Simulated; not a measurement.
The cost of calculations on Ra2NH

The system is a crystal of composition Ra2NH. A run at the r²SCAN level (4 atoms, 6×6×6 k mesh) needed 8.6 s, on 2 threads of an Intel Xeon Platinum 8488C (Sapphire Rapids).

Cell: 4 atoms, space group R-3m, edges of 7.528 Å, angles of 32°, 26.60 Å³ per atom. Single points with forces, stress and populations, computed with an electronic-structure code. Settings: plane waves to 600 eV with PAW; a 6×6×6 k mesh; no spin polarisation. Each one ran with 2 threads of an Intel Xeon Platinum 8488C (Sapphire Rapids).

Method  Gap (eV)  Pressure (GPa)  Largest force (eV/Å)  Wall time  Notes
LDA     0.72      −3.2            0.250                 4.3 s
PBEsol  0.76      −2.0            0.150                 4.3 s
r²SCAN  1.22      −0.4            0.056                 8.6 s      also fields on a grid

No ratio to LDA is drawn for r²SCAN, since the runs differ in settings. From LDA to r²SCAN the gap goes from 0.72 to 1.22 eV.

The r²SCAN run was launched with:
    dft run input.yaml --threads 2 --pin off --max-ram 3072MiB --backend cpu --events-out ev --progress --plain --runs-dir out

Times are wall-clock times, each measured once on a shared host, where other jobs can slow it. The program was a development build of December 2026, and later builds may differ in speed. Gaps are read on the k mesh, which can miss the band edges. Results belong to these settings; their convergence is not shown here.
